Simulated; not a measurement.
# Timings for C2H3F2Si: r²SCAN, MP2 and more

C2H3F2Si (SMILES C=[C][SiH](F)F) has 8 atoms, and is taken here as neutral and with spin multiplicity 2. A run at the MP2/def2-TZVPP level (208 basis functions) took 7.8 s, on 2 threads of an Intel Xeon Platinum 8488C (Sapphire Rapids). Every run below took under a minute.

Neighbour distances include: Si–F 1.63 Å, Si–C 1.81 Å, C–C 1.32 Å, Si–H 1.48 Å. Single points, run with an electronic-structure code. Settings: unrestricted. Each run used 2 threads of an Intel Xeon Platinum 8488C (Sapphire Rapids).

| Method | Basis | Energy (hartree) | Correlation energy (hartree) | Dipole (D) | Wall time | Notes |
| --- | --- | --- | --- | --- | --- | --- |
| PBE0 | def2-TZVPD (224 functions) | −566.95964 | – | 2.77 | 11 s | also forces |
| MP2 | def2-TZVPP (208 functions) | −566.38247 | −0.88627 | – | 7.8 s | 9 frozen orbitals |
| CCSD(T) | def2-SVP (89 functions) | −565.78344 | −0.74490 | – | 21 s | 9 frozen orbitals |

No ratio to PBE0/def2-TZVPD is drawn for MP2/def2-TZVPP or CCSD(T)/def2-SVP, since the runs differ in settings. ⟨S²⟩ of the unrestricted determinant reaches 1.00, against 0.75 for a pure spin state.

Another geometry was used too. Neighbour distances include: Si–F 1.60 Å, Si–C 1.82 Å, C–C 1.29 Å, Si–H 1.44 Å. Single point, run with an electronic-structure code. Settings: def2-SVP (89 functions); unrestricted; no search from other starts. r²SCAN-D4 took 2.0 s on 2 threads of an Intel Xeon Platinum 8488C (Sapphire Rapids). Result: energy −566.76204 hartree.

The MP2/def2-TZVPP run was launched with `dft run input.yaml --threads 2 --pin off --max-ram 4350MiB --events-out events.jsonl --progress --plain --runs-dir runs`.

Times are wall-clock times, each measured once on a host shared with other jobs, which makes it rough. The times of the program are those of a development build of December 2026. Unless noted, its times include a search for a lower state from other starts. Results belong to these settings; their convergence is not shown here.
